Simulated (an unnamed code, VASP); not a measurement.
# PtHgH4: results and run times by method

The system is a crystal of composition PtHgH4. A relaxation of cell and atoms at the r²SCAN+rVV10 level (6 atoms, 6×6×6 k mesh) needed 6.6 min in VASP, with 1 MPI rank on an Intel Xeon 6975P-C (Granite Rapids).

Starting cell: 6 atoms, space group F-43m, edges of 4.318 Å, angles of 60°, 9.49 Å³ per atom. Relaxation of cell and atoms, computed with VASP 6.6.1. Settings: plane waves to 550 eV with PAW (H, Hg, Pt); a 6×6×6 k mesh; no spin polarisation. r²SCAN+rVV10 took 6.6 min with 1 MPI rank on an Intel Xeon 6975P-C (Granite Rapids). Result: relaxed volume 9.70 Å³/atom, no gap.

The time of r²SCAN+rVV10 includes a first relaxation with PBE, which took 48 s.

Starting cell: 12 atoms, space group P1, edges of 4.300, 8.342 and 4.270 Å, angles of 60.9°, 60.1° and 60.4°, 9.12 Å³ per atom. Relaxation of cell and atoms, run with the unnamed code. Further output: fields on a grid. Settings: plane waves to 420 eV with PAW; a 6×6×6 k mesh; no spin polarisation; PBEsol. Result: relaxed volume 11.39 Å³/atom, no gap.

Each step of the r²SCAN+rVV10 run was launched with `mpirun -np 1 vasp_std > vasp.out`.

Times are wall-clock times, each measured once on a host shared with other jobs, which makes it rough. Results belong to these settings; their convergence is not shown here.
